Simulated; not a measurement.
# C2H7BSSi at 8 levels of theory: results, times and hardware

C2H7BSSi has 12 atoms, and is taken here as neutral and with spin multiplicity 1. A run at the CCSD(T)/def2-TZVPP level (275 basis functions) finished in 2.8 min, on 4 threads of an Arm Neoverse V1. Every run below took under five minutes.

Neighbour distances include: Si–S 2.20 Å, C–S 1.84 Å, B–S 2.00 Å, Si–C 1.87 Å. Single points, computed with an electronic-structure code. Each one ran with 4 threads of an Arm Neoverse V1.

| Method | Basis | Energy (hartree) | Correlation energy (hartree) | HOMO–LUMO gap (eV) | Dipole (D) | Wall time | Notes |
| --- | --- | --- | --- | --- | --- | --- | --- |
| PBE-D4 | def2-TZVPP (275 functions) | −792.55639 | – | 3.99 | 3.22 | 3.1 s | also forces |
| r²SCAN-D4 | def2-TZVPP (275 functions) | −792.90266 | – | 4.37 | 3.29 | 6.0 s | also forces |
| B3LYP-D4 | def2-TZVPP (275 functions) | −793.07823 | – | 5.44 | 3.25 | 6.0 s | also forces |
| PBE0-D4 | def2-TZVPP (275 functions) | −792.63466 | – | 5.82 | – | 3.8 s |  |
| ωB97X-V | def2-TZVPP (275 functions) | −792.88128 | – | 9.96 | – | 9.5 s |  |
| B2PLYP | def2-TZVPP (275 functions) | −792.66127 | – | – | – | 7.0 s | 13 frozen orbitals |
| MP2 | def2-QZVPP (521 functions) | −791.83403 | −0.81568 | – | – | 28 s | 13 frozen orbitals |
| CCSD(T) | def2-TZVPP (275 functions) | −791.84726 | −0.85343 | – | – | 2.8 min | 13 frozen orbitals |

At the same numerical settings on the same kind of machine, r²SCAN-D4/def2-TZVPP took about 2.0 times as long as PBE-D4/def2-TZVPP, and B3LYP-D4/def2-TZVPP about 2.0 times. No ratio to PBE-D4/def2-TZVPP is drawn for the other higher levels, since the runs differ in settings.

The CCSD(T)/def2-TZVPP run was launched with `dft run in.yaml --threads 4 --pin off --events-out ev --progress --plain --max-ram 10444MiB`.

Each time is the wall time of a single run on a shared host, where other jobs can slow it. The times of the program are those of a development build of December 2026. Unless noted, its times include a search for a lower state from other starts. The results hold for the settings shown, and need not be converged.
